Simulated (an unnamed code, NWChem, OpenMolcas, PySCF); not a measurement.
# The cost of calculations on CH7NSn

CH7NSn (SMILES C[NH][SnH3]) has 10 atoms, and is taken here as neutral and with spin multiplicity 1. A run at the CCSD(T)/def2-SVP level (89 basis functions) took 29 s in the unnamed code, on 1 thread of an Arm Neoverse V2.

Neighbour distances include: Sn–N 2.03 Å, C–N 1.45 Å, Sn–H 1.70 to 1.72 Å, N–H 1.01 Å. Single points, run with the unnamed code. Settings: core potential. Each one ran with 1 thread of an Arm Neoverse V2.

| Method | Basis | Energy (hartree) | Correlation energy (hartree) | HOMO–LUMO gap (eV) | Wall time | Notes |
| --- | --- | --- | --- | --- | --- | --- |
| SVWN5 | def2-SVP (89 functions) | −310.04655 | – | 4.32 | 5.1 s |  |
| revPBE | def2-SVP (89 functions) | −311.26066 | – | 4.55 | 6.6 s |  |
| r²SCAN | def2-SVP (89 functions) | −311.26523 | – | 5.13 | 12 s |  |
| HF | def2-SVP (89 functions) | −309.62361 | – | 13.02 | 2.7 s |  |
| B3LYP | def2-SVP (89 functions) | −311.32504 | – | 6.19 | 7.5 s |  |
| HSE06 | def2-SVP (89 functions) | −311.12864 | – | 5.91 | 8.4 s |  |
| ωB97M-V | def2-SVP (89 functions) | −311.13269 | – | 10.68 | 73 s |  |
| B2PLYP | def2-SVP (89 functions) | −310.85647 | – | – | 11 s | 6 frozen orbitals |
| MP2 | def2-SVP (89 functions) | −310.06453 | −0.44092 | – | 3.3 s | 6 frozen orbitals |
| RPA@PBE | def2-SVP (89 functions) | −310.35107 | −0.76422 | – | 13 s | 6 frozen orbitals |
| MRCISD+Q(8,8) | def2-mTZVP (95 functions) | −310.21804 | – | – | 1.8 min |  |
| CCSD(T) | def2-SVP (89 functions) | −310.12437 | −0.50076 | – | 29 s | 6 frozen orbitals |

On like hardware and at like settings, B2PLYP/def2-SVP took about 2.2 times as long as SVWN5/def2-SVP, MP2/def2-SVP about 0.65 times and RPA@PBE/def2-SVP about 2.6 times. A ratio under one can come from fewer iterations or a quieter host. No ratio to SVWN5/def2-SVP is drawn for MRCISD+Q(8,8)/def2-mTZVP or CCSD(T)/def2-SVP, since the runs differ in settings. MP2/def2-SVP gives 88 % of the correlation energy of CCSD(T)/def2-SVP.

The geometry is the same as above. Single points, run with PySCF 2.14.0. Settings: def2-SVP (89 functions); core potential.

| Method | Energy (hartree) | Correlation energy (hartree) | HOMO–LUMO gap (eV) | Dipole (D) | Hardware | Notes |
| --- | --- | --- | --- | --- | --- | --- |
| PBE | −311.10700 | – | 4.47 | 0.81 | 1 thread, Intel Xeon at 2.7 GHz |  |
| r²SCAN | −311.26522 | – | 5.13 | 0.82 | 1 thread, Intel Xeon at 2.7 GHz |  |
| HF | −309.62361 | – | 13.02 | 0.93 | 1 thread, Arm Neoverse V2 | also forces |
| PBE0 | −311.13640 | – | 6.68 | 0.84 | 1 thread, Intel Xeon at 2.7 GHz |  |
| B2PLYP | −310.85647 | – | – | – | 1 thread, Intel Xeon at 2.7 GHz | 6 frozen orbitals |
| CCSD(T) | −310.12437 | −0.50076 | – | – | 1 thread, Intel Xeon at 2.7 GHz | 6 frozen orbitals |

The geometry is the same as above. Single points, computed with OpenMolcas 26.06. Settings: def2-SVP (89 functions); core potential. Each run used 1 thread of an Arm Neoverse V2.

| Method | Energy (hartree) | Correlation energy (hartree) | HOMO–LUMO gap (eV) | Dipole (D) | Notes |
| --- | --- | --- | --- | --- | --- |
| PBE | −311.10700 | – | 4.47 | 0.81 | also forces |
| r²SCAN | −311.26517 | – | 5.13 | 0.82 | also forces |
| HF | −309.62361 | – | 13.02 | 0.93 | also forces |
| PBE0 | −311.13640 | – | 6.68 | 0.84 | also forces |
| B2PLYP | −310.85647 | – | – | – | 6 frozen orbitals |
| MP2 | −310.06453 | −0.44092 | – | – | 6 frozen orbitals |
| CCSD(T) | −310.12437 | −0.50076 | – | – | 6 frozen orbitals |

MP2 gives 88 % of the correlation energy of CCSD(T).

The geometry is the same as above. Single points, run with NWChem 7.3.0. Settings: def2-SVP (89 functions); core potential. Each run used 1 thread of an Intel Xeon Platinum 8259CL (Cascade Lake).

| Method | Energy (hartree) | Correlation energy (hartree) | HOMO–LUMO gap (eV) | Dipole (D) | Notes |
| --- | --- | --- | --- | --- | --- |
| PBE | −311.10700 | – | 4.47 | 0.81 | also forces |
| HF | −309.62361 | – | 13.02 | 0.93 | also forces |
| B3LYP | −311.32504 | – | 6.19 | 0.82 | also forces |
| MP2 | −310.06453 | −0.44092 | – | – | 6 frozen orbitals; also forces |
| CCSD(T) | −310.12437 | −0.50076 | – | – | 6 frozen orbitals |

MP2 gives 88 % of the correlation energy of CCSD(T).

The CCSD(T)/def2-SVP (unnamed code) run was launched with `dft run job.yaml --threads 1 --pin off --max-ram 3480MiB --events-out events.jsonl --progress --plain --runs-dir runs`.

Each time is the wall time of a single run on a shared host, where other jobs can slow it. The times of the unnamed code are those of a development build of December 2026. Unless noted, its times include a search for a lower state from other starts. The results hold for the settings shown, and need not be converged.
